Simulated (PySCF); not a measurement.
# The cost of calculations on C2H6NS

C2H6NS (SMILES CC([NH3+])=S) has 10 atoms, and is taken here with a charge of +1 and with spin multiplicity 1. A run at the PBE0-D3(BJ)/def2-TZVP level (166 basis functions) needed 3.9 s in PySCF, on 1 thread of an Intel Xeon Platinum 8581C (Emerald Rapids). Every run below took under a minute.

Neighbour distances include: C–S 1.60 Å, C–N 1.52 Å, C–C 1.48 Å, N–H 1.03 Å. Single points, run with PySCF 2.14.0 (with in-house routines). Settings: def2-TZVP (166 functions); density fitting. Hardware for each run: 1 thread of an Intel Xeon Platinum 8581C (Emerald Rapids).

| Method | Energy (hartree) | HOMO–LUMO gap (eV) | Wall time |
| --- | --- | --- | --- |
| BP86-D3(BJ) | −532.60544 | 2.46 | 7.0 s |
| PBE-D3(BJ) | −532.21428 | 2.46 | 8.0 s |
| r²SCAN-D3(BJ) | −532.44335 | 2.80 | 12 s |
| B97-2 | −532.53276 | 4.34 | 4.1 s |
| CAM-B3LYP-D3(BJ) | −532.48959 | 7.17 | 4.8 s |
| PBE0-D3(BJ) | −532.25584 | 4.65 | 3.9 s |

With matching settings and hardware, PBE0-D3(BJ) took about 0.49 times as long as PBE-D3(BJ). A ratio under one can come from fewer iterations or a quieter host. No ratio to PBE-D3(BJ) is drawn for r²SCAN-D3(BJ), since the runs differ in settings.

Times are wall-clock times, each measured once on a shared host, where other jobs can slow it. The results hold for the settings shown, and need not be converged.
